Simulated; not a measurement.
# What r²SCAN and PBE0 cost for C2H5Ge

C2H5Ge (SMILES [CH2]=[Ge][CH3]) has 8 atoms, and is taken here as neutral and with spin multiplicity 2. A run at the PBE0/def2-TZVPD level (173 basis functions) needed 38 s, on 2 threads of an Arm Neoverse V1. Every run below took under a minute.

Neighbour distances: Ge–C 1.91 to 2.05 Å, C–H 1.08 to 1.09 Å. Single points, run with an electronic-structure code. Settings: unrestricted. Hardware for each run: 2 threads of an Arm Neoverse V1.
- r²SCAN-D4 (def2-SVP, 85 functions; no search from other starts): 3.3 s; energy −2155.75673 hartree
- HF (STO-3G, 33 functions): 0.23 s; energy −2129.38776 hartree

No cost ratio is given, since the runs differ in settings. ⟨S²⟩ of the unrestricted determinant reaches 1.03, against 0.75 for a pure spin state.

Another geometry was used too. Neighbour distances: Ge–C 1.84 to 2.06 Å, C–H 1.10 Å. Single point, run with an electronic-structure code. Settings: def2-TZVPD (173 functions); unrestricted. PBE0 took 38 s on 2 threads of an Arm Neoverse V1. Result: energy −2155.79103 hartree.

The PBE0/def2-TZVPD run was launched with `dft run input.yaml --threads 2 --pin off --max-ram 4350MiB --events-out events.jsonl --progress --plain --runs-dir runs`.

Each time is the wall time of a single run on a shared host, where other jobs can slow it. The program was a development build of December 2026, and later builds may differ in speed. Unless noted, its times include a search for a lower state from other starts. The results hold for the settings shown, and need not be converged.
